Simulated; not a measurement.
# What PBE and r²SCAN cost for CuO2

The system is a crystal of composition CuO2. A relaxation of cell and atoms at the r²SCAN level (6 atoms, 6×6×4 k mesh) needed 6.9 min, on 1 thread of an Arm Neoverse N1.

Starting cell: 6 atoms, space group Cmcm, edges of 5.399, 5.399 and 4.343 Å, angles of 90°, 90° and 149.7°, 10.66 Å³ per atom. Relaxations of cell and atoms, run with an electronic-structure code. Further output: populations. Settings: spin-polarised.
- PBE (plane waves to 420 eV with PAW; 14×14×10 mesh): 27 min on 1 thread of an Arm Neoverse V2; relaxed volume 10.99 Å³/atom, no gap, net moment 1.17 μB
- r²SCAN (plane waves to 500 eV with PAW; 6×6×4 mesh): 6.9 min on 1 thread of an Arm Neoverse N1; relaxed volume 10.35 Å³/atom, no gap, net moment 2.00 μB

No cost ratio is given, since the runs differ in hardware and settings.

The r²SCAN run was launched with `dft run input.yaml --threads 1 --pin off --max-ram 3072MiB --backend cpu --events-out ev --progress --plain --runs-dir out`.

Each time is the wall time of a single run on a host shared with other jobs, which makes it rough. The times of the program are those of a development build of December 2026. With spin, its times can include a search for a lower state. Some runs may not have reached the lowest state. The results hold for the settings shown, and need not be converged.
